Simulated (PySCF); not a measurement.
# What PBE and MP2 cost for GaSiNH8

GaSiNH8 (SMILES [SiH3][NH2+][GaH3-]) has 11 atoms, and is taken here as neutral and with spin multiplicity 1. A run at the MP2/ccECP-cc-pVTZ level (199 basis functions) took 2.0 min in PySCF, on 1 thread of an Arm Neoverse V1. Every run below took under five minutes.

Neighbour distances include: Ga–N 2.18 Å, Si–N 1.78 Å, Ga–H 1.58 Å, Si–H 1.48 to 1.49 Å. Single points, computed with PySCF 2.14.0.

| Method | Basis | Energy (hartree) | Correlation energy (hartree) | HOMO–LUMO gap (eV) | Dipole (D) | Wall time | Hardware | Notes |
| --- | --- | --- | --- | --- | --- | --- | --- | --- |
| PBE | aug-cc-pVDZ (158 functions) | −2273.34436 | – | 4.67 | 4.32 | 99 s | 1 thread, Intel Xeon at 2.7 GHz | also forces |
| TPSS | cc-pVDZ (99 functions) | −2273.91010 | – | 5.52 | 4.58 | 71 s | 1 thread, Intel Xeon at 2.7 GHz | also forces |
| HF | def2-SVP (104 functions) | −2270.91450 | – | 13.42 | 4.71 | 13 s | 1 thread, Intel Xeon at 2.7 GHz | also forces |
| B3LYP | 6-31G* (85 functions) | −2273.69023 | – | 6.63 | 4.72 | 42 s | 1 thread, Intel Xeon at 2.7 GHz | Cartesian functions; also forces |
| PBE0 | def2-SVP (104 functions) | −2273.08100 | – | 7.20 | 4.64 | 41 s | 1 thread, Intel Xeon at 2.7 GHz | also forces |
| MP2 | ccECP-cc-pVDZ (79 functions) | −20.48941 | −0.36536 | – | – | 6.9 s | 1 thread, Arm Neoverse V1 | core potential |
| MP2 | ccECP-cc-pVTZ (199 functions) | −20.61944 | −0.45881 | – | – | 2.0 min | 1 thread, Arm Neoverse V1 | core potential |

With matching settings and hardware, PBE0/def2-SVP took about 3.3 times as long as HF/def2-SVP. No ratio to HF/def2-SVP is drawn for B3LYP/6-31G*, MP2/ccECP-cc-pVDZ or MP2/ccECP-cc-pVTZ, since the runs differ in hardware or settings.

The MP2/ccECP-cc-pVTZ run was launched with `OMP_NUM_THREADS=1 python run.py`.

Times are wall-clock times, each measured once on a shared host, where other jobs can slow it. The results hold for the settings shown, and need not be converged.
